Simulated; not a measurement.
# C5H7BN2: results and run times by method

C5H7BN2 (SMILES Bc1ccc(N)cn1) has 15 atoms, and is taken here as neutral and with spin multiplicity 1. A run at the CCSD(T)/def2-SVP level (147 basis functions) finished in 2.1 min, on 2 threads of an Intel Xeon at 2.5 GHz (Skylake/Cascade Lake). Every run below took under five minutes.

Neighbour distances include: C–N 1.31 to 1.37 Å, C–C 1.39 to 1.43 Å, B–C 1.54 Å, N–H 1.01 Å. Single points, computed with an electronic-structure code. Each run used 2 threads of an Intel Xeon at 2.5 GHz (Skylake/Cascade Lake).
- MP2 (def2-TZVPP, 346 functions; 8 frozen orbitals): 53 s; energy −328.38580 hartree, correlation energy −1.28880 hartree
- CCSD(T) (def2-SVP, 147 functions; 8 frozen orbitals): 2.1 min; energy −327.88460 hartree, correlation energy −1.15003 hartree

No ratio is drawn from the two times, since the runs differ in settings.

Another geometry was used too. Neighbour distances include: C–N 1.30 to 1.36 Å, C–C 1.38 to 1.41 Å, B–C 1.54 Å, N–H 1.00 Å. Single point, run with an electronic-structure code. Settings: def2-SVP (147 functions); no search from other starts. r²SCAN-D4 took 7.5 s on 2 threads of an Intel Xeon at 2.5 GHz (Skylake/Cascade Lake). Result: energy −328.64251 hartree, HOMO–LUMO gap 3.43 eV.

The CCSD(T)/def2-SVP run was launched with `dft run input.yaml --threads 2 --pin off --max-ram 5220MiB --events-out events.jsonl --progress --plain --runs-dir runs`.

Times are wall-clock times, each measured once on a shared host, where other jobs can slow it. The program was a development build of December 2026, and later builds may differ in speed. Unless noted, its times include a search for a lower state from other starts. The results hold for the settings shown, and need not be converged.
